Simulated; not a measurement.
# AlSi2PH6 at 2 levels of theory: results, times and hardware

AlSi2PH6 has 10 atoms, and is taken here as neutral and with spin multiplicity 1. A run at the r²SCAN-D4/def2-SVP level (102 basis functions) finished in 1.1 s, on 2 threads of an Intel Xeon 6975P-C (Granite Rapids). Every run below took under ten seconds.

Neighbour distances: Si–P 2.13 to 2.20 Å, Al–Si 2.50 Å, Si–H 1.47 to 1.49 Å, Al–H 1.56 to 1.62 Å. Single points, run with an electronic-structure code. Hardware for each run: 2 threads of an Intel Xeon 6975P-C (Granite Rapids).
- r²SCAN-D4 (def2-SVP, 102 functions; no search from other starts): 1.1 s; energy −1165.81401 hartree, HOMO–LUMO gap 2.30 eV
- HF (STO-3G, 42 functions): 0.14 s; energy −1150.46397 hartree

No ratio is drawn from the two times, since the runs differ in settings.

The r²SCAN-D4/def2-SVP run was launched with `dft run input.yaml --threads 2 --pin off --max-ram 4350MiB --events-out events.jsonl --progress --plain --runs-dir runs`.

Times are wall-clock times, each measured once on a shared host, where other jobs can slow it. The program was a development build of December 2026, and later builds may differ in speed. Unless noted, its times include a search for a lower state from other starts. The results hold for the settings shown, and need not be converged.
